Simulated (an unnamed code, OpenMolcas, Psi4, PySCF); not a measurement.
What PBE and CCSD(T) cost for C2H6Hg

C2H6Hg (SMILES [CH3][Hg][CH3]) has 9 atoms, and is taken here as neutral and with spin multiplicity 3, which need not be its ground state. A run at the CCSD(T)/def2-SVP level (90 basis functions) took 5.5 min in the unnamed code, on 1 thread of an Arm Neoverse V1.

Neighbour distances: Hg–C 2.10 Å, C–H 1.09 Å. Single points, run with Psi4 1.11. Settings: def2-SVP (90 functions); unrestricted; core potential.

Method      Energy (hartree)  Correlation energy (hartree)  Dipole (D)  Notes
r²SCAN      −233.03026        –                             0.11
HF          −231.32767        –                             0.00
B3LYP       −233.07007        –                             0.14
ωB97M-V     −232.84003        –                             0.00
ωB97X-V     −232.92994        –                             0.00
DSD-PBEP86  −232.46557        –                             –           2 frozen orbitals; density fitting for correlation
MP2         −232.00940        −0.68174                      –           2 frozen orbitals
MP3         −231.99744        −0.66977                      –           2 frozen orbitals
CCSD        −232.01423        −0.68656                      –           2 frozen orbitals

MP2 gives 99 % of the correlation energy of CCSD.

The geometry is the same as above. Single points, computed with the unnamed code. Settings: def2-SVP (90 functions); unrestricted; core potential. Each one ran with 1 thread of an Arm Neoverse V1.

Method   Energy (hartree)  Correlation energy (hartree)  Wall time  Notes
PBE      −232.92820        –                             7.3 min
HF       −231.44594        –                             37 s
B3LYP    −233.07008        –                             7.6 min
MP2      −232.11931        −0.67337                      43 s       2 frozen orbitals
CCSD(T)  −232.14366        −0.69773                      5.5 min    2 frozen orbitals

No ratio to PBE is drawn for B3LYP, MP2 or CCSD(T), because of different settings or searches for a lower state. MP2 gives 97 % of the correlation energy of CCSD(T). The T1 diagnostic reaches 0.061, so coupled cluster is less dependable here than usual.

The geometry is the same as above. Single points, run with OpenMolcas 26.06. Settings: def2-SVP (90 functions); unrestricted; core potential. Each one ran with 1 thread of an Arm Neoverse V1.

Method  Energy (hartree)  Dipole (D)
SVWN5   −232.02390        0.43
r²SCAN  −233.03046        0.03
HF      −231.43713        0.00
B3LYP   −233.06870        0.00

Another geometry was used too. Neighbour distances: Hg–C 2.35 Å, C–H 1.09 Å. Single points, computed with PySCF 2.14.0. Settings: def2-SVP (90 functions); unrestricted; core potential. Each run used 1 thread of an Arm Neoverse V2.

Method  Energy (hartree)  Dipole (D)  Notes
PBE     −232.98053        0.02
r²SCAN  −233.08293        0.02
B3LYP   −233.12936        0.02
B2PLYP  −232.74475        –           2 frozen orbitals

The CCSD(T) run was launched with:
    dft run in.yaml --threads 1 --pin off --max-ram 3480MiB --events-out events.jsonl --progress --plain --runs-dir runs

Each time is the wall time of a single run on a shared host, where other jobs can slow it. The times of the unnamed code are those of a development build of December 2026. Unless noted, its times include a search for a lower state from other starts. Results belong to these settings; their convergence is not shown here.
